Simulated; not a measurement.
Timings for SiH6SO: PBE and B3LYP

SiH6SO has 9 atoms, and is taken here as neutral and with spin multiplicity 1. A geometry optimisation at the B3LYP-D4/def2-mTZVP level (86 basis functions) needed 30 s, on 2 threads of an Arm Neoverse V1. Every run below took under five minutes.

Neighbour distances at the start include: Si–S 2.16 Å, Si–O 1.66 Å, S–H 1.35 Å, Si–H 1.47 to 1.48 Å. No bond of normal length joins SiH4SO and H2, which come within 1.91 Å. Geometry optimisation, run with an electronic-structure code. Settings: def2-mTZVP (86 functions). B3LYP-D4 took 30 s on 2 threads of an Arm Neoverse V1. Result: energy −766.64313 hartree, dipole 0.76 D.

Neighbour distances at the start include: Si–S 2.16 Å, Si–O 1.68 Å, S–H 1.36 Å, Si–H 1.50 to 1.51 Å. No bond of normal length joins SiH4SO and H2, which come within 1.93 Å. Geometry optimisation, computed with an electronic-structure code. Settings: def2-SVP (80 functions). PBE-D4 took 67 s on 1 thread of an Arm Neoverse V2. Result: energy −765.85652 hartree, dipole 2.16 D.

The B3LYP-D4/def2-mTZVP run was launched with:
    dft run input.yaml --threads 2 --pin off --max-ram 3072MiB --backend cpu --events-out ev --progress --plain --runs-dir out

Each time is the wall time of a single run on a shared host, where other jobs can slow it. The program was a development build of December 2026, and later builds may differ in speed. Unless noted, its times include a search for a lower state from other starts. The results hold for the settings shown, and need not be converged.
